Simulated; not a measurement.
# How long does CCSD(T) take for CH4NaSi?

CH4NaSi has 7 atoms, and is taken here with a charge of +1 and with spin multiplicity 1. A run at the CCSD(T)/def2-TZVPP level (161 basis functions) took 17 s, on 2 threads of an Arm Neoverse V2. Every run below took under a minute.

Neighbour distances include: Na–Si 3.45 Å, Si–C 1.72 Å, Na–C 2.51 Å, Si–H 1.47 Å. Single points, run with an electronic-structure code. Settings: def2-TZVPP (161 functions). Each one ran with 2 threads of an Arm Neoverse V2.
- PBE-D4: 1.5 s; energy −491.75511 hartree
- r²SCAN-D4: 2.6 s; energy −491.99710 hartree
- B3LYP-D4: 2.2 s; energy −492.12461 hartree
- PBE0-D4: 1.9 s; energy −491.80485 hartree, HOMO–LUMO gap 5.69 eV
- ωB97M-V: 7.0 s; energy −492.01420 hartree
- CCSD(T) (7 frozen orbitals): 17 s; energy −491.29372 hartree, correlation energy −0.50516 hartree

At the same numerical settings on the same kind of machine, r²SCAN-D4 took about 1.7 times as long as PBE-D4, ωB97M-V about 4.7 times and CCSD(T) about 11 times.

The CCSD(T) run was launched with `dft run in.yaml --threads 2 --pin off --events-out ev --progress --plain --max-ram 4352MiB`.

Each time is the wall time of a single run on a shared host, where other jobs can slow it. The program was a development build of December 2026, and later builds may differ in speed. Unless noted, its times include a search for a lower state from other starts. The results hold for the settings shown, and need not be converged.
